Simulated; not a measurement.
# Timings for GeN: PBE, CCSDT(Q) and more

GeN has 2 atoms, and is taken here with a charge of −1 and with spin multiplicity 5, which need not be its ground state. A run at the CCSDT(Q)/aug-cc-pVDZ level (59 basis functions) took 35 s, on 1 thread of an Intel Xeon 6975P-C (Granite Rapids).

Neighbour distances: Ge–N 1.82 Å. Single points, run with an electronic-structure code.

| Method | Basis | Energy (hartree) | Correlation energy (hartree) | Wall time | Hardware | Notes |
| --- | --- | --- | --- | --- | --- | --- |
| PBE | aug-cc-pVDZ (59 functions) | −2131.18642 | – | 6.5 s | 1 thread, Intel Xeon 6975P-C (Granite Rapids) | unrestricted |
| B97M-V | aug-cc-pVDZ (59 functions) | −2131.15991 | – | 19 s | 1 thread, Intel Xeon 6975P-C (Granite Rapids) | unrestricted |
| r²SCAN | aug-cc-pVDZ (59 functions) | −2131.52832 | – | 5.0 s | 1 thread, Intel Xeon 6975P-C (Granite Rapids) | unrestricted; also forces |
| HF | aug-cc-pVDZ (59 functions) | −2129.69106 | – | 4.1 s | 1 thread, Intel Xeon 6975P-C (Granite Rapids) | unrestricted |
| B3LYP | aug-cc-pVDZ (59 functions) | −2131.61253 | – | 1.6 s | 1 thread, Intel Xeon 6975P-C (Granite Rapids) | unrestricted |
| PBE0 | aug-cc-pVDZ (59 functions) | −2131.24446 | – | 2.9 s | 1 thread, Intel Xeon 6975P-C (Granite Rapids) | unrestricted; also forces |
| ωB97X-V | aug-cc-pVDZ (59 functions) | −2131.34385 | – | 7.5 s | 1 thread, Intel Xeon 6975P-C (Granite Rapids) | unrestricted |
| B2PLYP | aug-cc-pVDZ (59 functions) | −2131.09988 | – | 3.5 s | 1 thread, Intel Xeon 6975P-C (Granite Rapids) | 15 frozen orbitals; unrestricted |
| RPA@PBE | aug-cc-pVDZ (59 functions) | −2129.98503 | −0.32036 | 8.5 s | 1 thread, Intel Xeon 6975P-C (Granite Rapids) | 15 frozen orbitals; unrestricted |
| MRCISD+Q(4,6) | cc-pVDZ (41 functions) | −2129.84637 | – | 3.4 s | 1 thread, Intel Xeon 6975P-C (Granite Rapids) | frozen core; restricted open-shell |
| CCSD(T) | aug-cc-pVDZ (59 functions) | −2129.89010 | −0.19903 | 13 s | 1 thread, Intel Xeon 6975P-C (Granite Rapids) | 15 frozen orbitals; unrestricted; also forces |
| CCSD(T) | aug-cc-pVTZ (105 functions) | −2130.01434 | −0.24137 | 32 s | 1 × NVIDIA H100 + 2 threads, AMD EPYC 7R13 (Zen 3) | 15 frozen orbitals; unrestricted; also forces |
| CCSDT | STO-3G (23 functions) | −2105.20633 | −0.02311 | 1.4 s | 1 thread, Intel Xeon 6975P-C (Granite Rapids) | no frozen orbitals; unrestricted |
| CCSDT(Q) | aug-cc-pVDZ (59 functions) | −2129.89177 | −0.20071 | 35 s | 1 thread, Intel Xeon 6975P-C (Granite Rapids) | 15 frozen orbitals; unrestricted |

No ratio to PBE/aug-cc-pVDZ is drawn for the higher levels, because of different hardware or settings or searches for a lower state. The highest filled level lies above zero in at least one run, where the extra charge is then held only by the finite basis. CCSDT(Q)/aug-cc-pVDZ lies 1.67 millihartree below CCSD(T)/aug-cc-pVDZ. A busy host probably lengthened the run of CCSD(T)/aug-cc-pVTZ.

The CCSDT(Q)/aug-cc-pVDZ run was launched with `dft run in.yaml --threads 1 --pin off --events-out ev --progress --plain --max-ram 2393MiB`.

Times are wall-clock times, each measured once on a shared host, where other jobs can slow it. Other jobs may have used the GPU too. The times of the program are those of a development build of December 2026. Unless noted, its times include a search for a lower state from other starts. The results hold for the settings shown, and need not be converged.
